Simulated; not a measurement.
Timings for AlSiAsH2: HF and r²SCAN

AlSiAsH2 (SMILES [AlH]=[As]#[SiH]) has 5 atoms, and is taken here as neutral and with spin multiplicity 3, which need not be its ground state. A run at the r²SCAN-D4/def2-SVP level (78 basis functions) took 3.3 s, on 1 thread of an Intel Xeon 6975P-C (Granite Rapids). Every run below took under ten seconds.

Neighbour distances: Si–As 2.23 Å, Al–As 2.37 Å, Si–H 1.49 Å, Al–H 1.65 Å. Single points, computed with an electronic-structure code. Settings: unrestricted. Each one ran with 1 thread of an Intel Xeon 6975P-C (Granite Rapids).

Method     Basis                    Energy (hartree)  Wall time  Notes
r²SCAN-D4  def2-SVP (78 functions)  −2768.40705       3.3 s      no search from other starts
HF         STO-3G (38 functions)    −2734.90691       0.87 s

No ratio is drawn from the two times, since the runs differ in settings.

The r²SCAN-D4/def2-SVP run was launched with:
    dft run input.yaml --threads 1 --pin off --max-ram 2610MiB --events-out events.jsonl --progress --plain --runs-dir runs

Each time is the wall time of a single run on a host shared with other jobs, which makes it rough. The program was a development build of December 2026, and later builds may differ in speed. Unless noted, its times include a search for a lower state from other starts. Results belong to these settings; their convergence is not shown here.
